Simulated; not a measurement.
# Al2H2Cl4 at 2 levels of theory: results, times and hardware

Al2H2Cl4 has 8 atoms, and is taken here as neutral and with spin multiplicity 1. A run at the r²SCAN-D4/def2-SVP level (118 basis functions) finished in 3.0 s, on 2 threads of an Arm Neoverse V2.

Neighbour distances: Al–Cl 2.01 to 2.21 Å, Al–Al 2.80 Å, Al–H 1.53 to 1.87 Å. Single points, computed with an electronic-structure code. Each one ran with 2 threads of an Arm Neoverse V2.
- r²SCAN-D4 (def2-SVP, 118 functions; no search from other starts): 3.0 s; energy −2326.26478 hartree, HOMO–LUMO gap 6.73 eV
- HF (STO-3G, 56 functions): 0.28 s; energy −2297.89095 hartree

No cost ratio is given, since the runs differ in settings.

The r²SCAN-D4/def2-SVP run was launched with `dft run input.yaml --threads 2 --pin off --max-ram 5220MiB --events-out events.jsonl --progress --plain --runs-dir runs`.

Each time is the wall time of a single run on a host shared with other jobs, which makes it rough. The times of the program are those of a development build of December 2026. Unless noted, its times include a search for a lower state from other starts. The results hold for the settings shown, and need not be converged.
